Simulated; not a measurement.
# What BLYP and CCSD(T) cost for C4H6O

C4H6O (SMILES C#CCOC) has 11 atoms, and is taken here as neutral and with spin multiplicity 1. A run at the CCSD(T)/def2-TZVPP level (239 basis functions) needed 2.0 min, on 4 threads of an Arm Neoverse V1. Every run below took under five minutes.

Neighbour distances: C–O 1.40 Å, C–C 1.20 to 1.45 Å, C–H 1.06 to 1.10 Å. Single points, computed with an electronic-structure code. Hardware for each run: 4 threads of an Arm Neoverse V1.

| Method | Basis | Energy (hartree) | Correlation energy (hartree) | HOMO–LUMO gap (eV) | Dipole (D) | Wall time | Notes |
| --- | --- | --- | --- | --- | --- | --- | --- |
| BLYP-D4 | def2-TZVPP (239 functions) | −231.18617 | – | 5.59 | – | 1.6 s |  |
| revPBE-D4 | def2-TZVPP (239 functions) | −231.20634 | – | 5.60 | – | 1.6 s |  |
| B97M-V | def2-TZVPP (239 functions) | −231.23291 | – | 6.32 | – | 7.0 s |  |
| r²SCAN-D4 | def2-TZVPP (239 functions) | −231.11759 | – | 6.18 | 1.46 | 3.7 s | also forces |
| HSE06-D4 | def2-TZVPP (239 functions) | −230.96919 | – | 7.28 | – | 2.2 s |  |
| PBE0-D4 | def2-TZVPP (239 functions) | −230.98227 | – | 8.07 | – | 2.0 s |  |
| r²SCANh-D4 | def2-TZVPP (239 functions) | −231.10574 | – | 7.11 | – | 3.5 s |  |
| B2PLYP | def2-TZVPP (239 functions) | −231.06381 | – | – | – | 4.2 s | 5 frozen orbitals |
| MP2 | def2-QZVPP (465 functions) | −230.77979 | −0.94098 | – | – | 26 s | 5 frozen orbitals |
| RPA@PBE | def2-TZVPP (239 functions) | −231.19685 | −1.41783 | – | – | 4.2 s | 5 frozen orbitals |
| CCSD(T) | def2-TZVPP (239 functions) | −230.78044 | −0.95208 | – | – | 2.0 min | 5 frozen orbitals |

With matching settings and hardware, B2PLYP/def2-TZVPP took about 2.5 times as long as BLYP-D4/def2-TZVPP, RPA@PBE/def2-TZVPP about 2.6 times and CCSD(T)/def2-TZVPP about 71 times. No ratio to BLYP-D4/def2-TZVPP is drawn for r²SCAN-D4/def2-TZVPP or MP2/def2-QZVPP, since the runs differ in settings.

The CCSD(T)/def2-TZVPP run was launched with `dft run in.yaml --threads 4 --pin off --events-out ev --progress --plain --max-ram 10444MiB`.

Each time is the wall time of a single run on a host shared with other jobs, which makes it rough. The program was a development build of December 2026, and later builds may differ in speed. Unless noted, its times include a search for a lower state from other starts. Results belong to these settings; their convergence is not shown here.
